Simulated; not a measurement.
# How long does r²SCAN take for TaNO?

The system is a crystal of composition TaNO. A relaxation of cell and atoms at the r²SCAN+rVV10 level (6 atoms, 8×8×8 k mesh) finished in 2.1 min, on 2 threads of an Intel Xeon at 2.5 GHz (Skylake/Cascade Lake). Every run below took under five minutes.

Starting cell: 6 atoms, space group R-3m, edges of 6.031 Å, angles of 33.8°, 10.08 Å³ per atom. Relaxation of cell and atoms, computed with an electronic-structure code. Settings: plane waves to 500 eV with PAW; an 8×8×8 k mesh; no spin polarisation. r²SCAN+rVV10 took 2.1 min on 2 threads of an Intel Xeon at 2.5 GHz (Skylake/Cascade Lake). Result: relaxed volume 10.10 Å³/atom, gap 1.47 eV.

Starting cell: 6 atoms, space group R-3m, edges of 6.236 Å, angles of 33.1°, 10.72 Å³ per atom. Relaxation of cell and atoms, computed with an electronic-structure code. Settings: plane waves to 420 eV with PAW; an 8×8×8 k mesh; no spin polarisation. PBEsol took 64 s on 2 threads of an Intel Xeon at 2.5 GHz (Skylake/Cascade Lake). Result: relaxed volume 10.08 Å³/atom, gap 1.01 eV.

The r²SCAN+rVV10 run was launched with `dft run input.yaml --threads 2 --pin off --max-ram 2211MiB --backend cpu --events-out ev --progress --plain --runs-dir out`.

Times are wall-clock times, each measured once on a shared host, where other jobs can slow it. The program was a development build of December 2026, and later builds may differ in speed. Gaps are read on the k mesh, which can miss the band edges. The results hold for the settings shown, and need not be converged.
